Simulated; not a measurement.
# How long does RPA@PBE take for C4H10O2?

C4H10O2 (SMILES COC(C)OC) has 16 atoms, and is taken here as neutral and with spin multiplicity 3, which need not be its ground state. A run at the RPA@PBE/def2-mTZVP level (154 basis functions) took 31 s, on 2 threads of an AMD EPYC 7R13 (Zen 3). Every run below took under a minute.

Neighbour distances: C–O 1.39 to 1.42 Å, C–C 1.51 Å, C–H 1.09 to 1.11 Å. Single point with forces, run with an electronic-structure code. Settings: def2-TZVP (246 functions); unrestricted. B3LYP-D4 took 17 s on 4 threads of an Arm Neoverse V1. Result: energy −308.75192 hartree, dipole 1.28 D.

Another geometry was used too. Neighbour distances: C–O 1.38 to 1.66 Å, C–C 1.27 Å, C–H 0.85 to 1.29 Å. No bond of normal length joins its 5 pieces, which come within 1.38 Å. The geometry need not be a minimum. Single point, run with an electronic-structure code. Settings: def2-mTZVP (154 functions); unrestricted; scalar-relativistic. RPA@PBE (6 frozen orbitals) took 31 s on 2 threads of an AMD EPYC 7R13 (Zen 3). Result: energy −308.06341 hartree, correlation energy −1.62889 hartree.

The RPA@PBE/def2-mTZVP run was launched with `dft run in.yaml --threads 2 --pin off --events-out ev --progress --plain --max-ram 22528MiB --backend cpu`.

Each time is the wall time of a single run on a host shared with other jobs, which makes it rough. The times of the program are those of a development build of December 2026. Unless noted, its times include a search for a lower state from other starts. Results belong to these settings; their convergence is not shown here.
